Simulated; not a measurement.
# Li31ScF32 at 2 levels of theory: results, times and hardware

The system is a supercell of composition Li31ScF32 with a charge of −1 per cell. A run at the HSE06 level (64 atoms, 1×1×1 shifted k mesh) finished in 14 s, on one NVIDIA GB200 GPU and 8 threads of an Arm Neoverse V2. Every run below took under five minutes.

Cell: 64 atoms, edges of 8.015 Å, angles of 90°, 8.05 Å³ per atom. Single point with forces, populations and analysis of states, run with an electronic-structure code. Settings: plane waves to 420 eV with PAW; a 1×1×1 shifted k mesh; spin-polarised; symmetry off; total moment held. HSE06 took 14 s on one NVIDIA GB200 GPU and 8 threads of an Arm Neoverse V2. Result: gap 2.14 eV, largest force 0.316 eV/Å, net moment 1.00 μB.

Starting cell: 64 atoms, edges of 8.015 Å, angles of 90°, 8.05 Å³ per atom. Its atoms' positions may differ from those above. Relaxation of the atoms, run with an electronic-structure code. Further output: populations. Settings: plane waves to 420 eV with PAW; a 1×1×1 shifted k mesh; spin-polarised; symmetry off. PBEsol took 2.9 min on 7 threads of an Arm Neoverse V2. Result: gap 0.71 eV, net moment 3.00 μB.

The HSE06 run was launched with `dft run in.yaml --threads 8 --pin off --max-ram 118750MiB --runs-dir r --events-out ev --progress --plain --backend cuda --devices 0, --max-vram 170GiB`.

Each time is the wall time of a single run on a host shared with other jobs, which makes it rough. Other jobs may have used the GPU too. The times of the program are those of a development build of December 2026. With spin, its times can include a search for a lower state. Gaps lie between the cell's highest filled and lowest empty level on the k mesh. The 1×1×1 mesh is coarse, and a denser one would cost more. Results belong to these settings; their convergence is not shown here.
